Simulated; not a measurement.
# VCu2B2Br: results and run times by method

The system is a crystal of composition VCu2B2Br. A run at the r²SCAN level (6 atoms, 8×8×6 k mesh) took 54 s, on 1 thread of an Intel Xeon Platinum 8259CL (Cascade Lake). Every run below took under five minutes.

Starting cell: 6 atoms, space group P4mm, edges of 3.689, 3.689 and 6.658 Å, angles of 90°, 15.10 Å³ per atom. Relaxation of cell and atoms, computed with an electronic-structure code. Settings: plane waves to 420 eV with PAW; an 8×8×6 k mesh; no spin polarisation. PBE took 2.6 min on 1 thread of an Intel Xeon Platinum 8259CL (Cascade Lake). Result: relaxed volume 15.13 Å³/atom, no gap.

Another cell: 6 atoms, space group P4mm, edges of 3.695, 3.695 and 6.650 Å, angles of 90°, 15.13 Å³ per atom. Single point with forces and stress, run with an electronic-structure code. Settings: plane waves to 500 eV with PAW; an 8×8×6 k mesh; no spin polarisation. r²SCAN took 54 s on 1 thread of an Intel Xeon Platinum 8259CL (Cascade Lake). Result: no gap, pressure −2.1 GPa, largest force 0.448 eV/Å.

The r²SCAN run was launched with `dft run input.yaml --threads 1 --pin off --max-ram 2560MiB --backend cpu --events-out ev --progress --plain --runs-dir out`.

Each time is the wall time of a single run on a shared host, where other jobs can slow it. The program was a development build of December 2026, and later builds may differ in speed. Results belong to these settings; their convergence is not shown here.
